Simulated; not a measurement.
# Timings for Cd3Zn13Se16: PBEsol and HSE06

The system is a periodic cell of composition Cd3Zn13Se16. A run at the HSE06 level (96 atoms, 1×1×1 shifted k mesh) needed 3.4 min, on one NVIDIA GB300 GPU and 8 threads of an Arm Neoverse V2.

Cell: 96 atoms, space group P1, edges of 12.085, 14.001 and 13.258 Å, angles of 90°, 23.37 Å³ per atom. Single point with forces, populations and analysis of states, run with an electronic-structure code. Settings: plane waves to 420 eV with PAW; a 1×1×1 shifted k mesh; no spin polarisation; symmetry off. HSE06 took 3.4 min on one NVIDIA GB300 GPU and 8 threads of an Arm Neoverse V2. Result: gap 3.25 eV, largest force 0.062 eV/Å.

Starting cell: 96 atoms, space group P1, edges of 12.115, 13.990 and 13.250 Å, angles of 90°, 23.39 Å³ per atom. Relaxation of the atoms and part of the cell, run with an electronic-structure code. Further output: populations. Settings: plane waves to 420 eV with PAW; a 1×1×1 shifted k mesh; no spin polarisation; symmetry off. PBEsol took 19 s on one NVIDIA GB300 GPU and 8 threads of an Arm Neoverse V2. Result: relaxed volume 23.37 Å³/atom, gap 2.12 eV.

The HSE06 run was launched with `dft run in.yaml --threads 8 --pin off --max-ram 118750MiB --runs-dir r --events-out ev --progress --plain --backend cuda --devices 0,`.

Each time is the wall time of a single run on a host shared with other jobs, which makes it rough. Other jobs may have used the GPU too. The program was a development build of December 2026, and later builds may differ in speed. Gaps are read on the k mesh, which can miss the band edges. Results belong to these settings; their convergence is not shown here.
